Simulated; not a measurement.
# How long does HSE06 take for Zn16CO15?

The system is a supercell of composition Zn16CO15 with a charge of −2 per cell. A run at the HSE06 level (32 atoms, 1×1×1 shifted k mesh) finished in 42 s, on 8 threads of an Arm Neoverse V2, building on an earlier run.

Cell: 32 atoms, edges of 6.560, 6.560 and 10.588 Å, angles of 90°, 90° and 120°, 12.33 Å³ per atom. Single points with forces, run with an electronic-structure code. Settings: a 1×1×1 shifted k mesh; no spin polarisation. Hardware for each run: 8 threads of an Arm Neoverse V2.

| Method | Basis | Gap (eV) | Largest force (eV/Å) | Wall time | Notes |
| --- | --- | --- | --- | --- | --- |
| LDA | PAW (an earlier set), 420 eV | 1.68 | 0.096 | 3.6 s |  |
| PBE | PAW (an earlier set), 550 eV | 1.74 | 0.024 | 4.9 s |  |
| r²SCAN | PAW (an earlier set), 500 eV | 1.98 | 0.093 | 6.0 s |  |
| HSE06 | PAW (an earlier set), 420 eV | 2.95 | 0.144 | 42 s | started from an earlier run; also populations and analysis of states |

No ratio to PBE is drawn for r²SCAN or HSE06, since the runs differ in settings. From LDA to HSE06 the gap goes from 1.68 to 2.95 eV. At one k point in this cell, the results of HSE06 may be off.

The HSE06 run was launched with `dft run input.yaml --threads 8 --pin off --max-ram 19783MiB --backend cpu --events-out ev --progress --plain --runs-dir out`.

Times are wall-clock times, each measured once on a host shared with other jobs, which makes it rough. The program was a development build of December 2026, and later builds may differ in speed. Gaps lie between the cell's highest filled and lowest empty level on the k mesh. The 1×1×1 mesh is coarse, and a denser one would cost more. Results belong to these settings; their convergence is not shown here.
